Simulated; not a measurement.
How long does CCSD(T) take for C2H6In?

C2H6In has 9 atoms, and is taken here as neutral and with spin multiplicity 2. A run at the CCSD(T)/def2-SVP level (84 basis functions) finished in 25 s, on 2 threads of an Arm Neoverse N1. Every run below took under a minute.

Neighbour distances: In–C 2.37 Å, C–C 1.42 Å, In–H 1.71 Å, C–H 1.09 Å. Single points, run with an electronic-structure code. Settings: unrestricted; core potential. Each run used 2 threads of an Arm Neoverse N1.

Method   Basis                       Energy (hartree)  Correlation energy (hartree)  Wall time  Notes
MP2      def2-TZVPP (196 functions)  −269.02439        −0.64170                      9.0 s      6 frozen orbitals
CCSD(T)  def2-SVP (84 functions)     −268.71934        −0.43359                      25 s       6 frozen orbitals

No ratio is drawn from the two times, since the runs differ in settings.

The CCSD(T)/def2-SVP run was launched with:
    dft run input.yaml --threads 2 --pin off --max-ram 4350MiB --events-out events.jsonl --progress --plain --runs-dir runs

Each time is the wall time of a single run on a shared host, where other jobs can slow it. The times of the program are those of a development build of December 2026. Unless noted, its times include a search for a lower state from other starts. Results belong to these settings; their convergence is not shown here.
